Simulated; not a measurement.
# The cost of calculations on AlSnH4

AlSnH4 has 6 atoms, and is taken here as neutral and with spin multiplicity 2. A run at the CCSD(T)/def2-TZVPP level (148 basis functions) finished in 79 s, on 2 threads of an Arm Neoverse V1. Every run below took under five minutes.

Neighbour distances: Al–Sn 2.85 Å, Sn–H 1.95 Å, Al–H 1.58 to 1.75 Å. Single points, run with an electronic-structure code. Settings: def2-TZVPP (148 functions); unrestricted; core potential. Each one ran with 2 threads of an Arm Neoverse V1.

| Method | Energy (hartree) | Correlation energy (hartree) | Wall time | Notes |
| --- | --- | --- | --- | --- |
| PBE-D4 | −458.96625 | – | 2.8 s |  |
| r²SCAN-D4 | −459.16492 | – | 8.0 s |  |
| B3LYP-D4 | −459.22543 | – | 3.6 s |  |
| PBE0-D4 | −459.00160 | – | 4.0 s |  |
| ωB97M-V | −459.02936 | – | 16 s |  |
| CCSD(T) | −458.02489 | −0.43847 | 79 s | 9 frozen orbitals |

No ratio to PBE-D4 is drawn for the higher levels, because of different settings or searches for a lower state.

The CCSD(T) run was launched with `dft run in.yaml --threads 2 --pin off --events-out ev --progress --plain --max-ram 4352MiB`.

Times are wall-clock times, each measured once on a host shared with other jobs, which makes it rough. The program was a development build of December 2026, and later builds may differ in speed. Unless noted, its times include a search for a lower state from other starts. The results hold for the settings shown, and need not be converged.
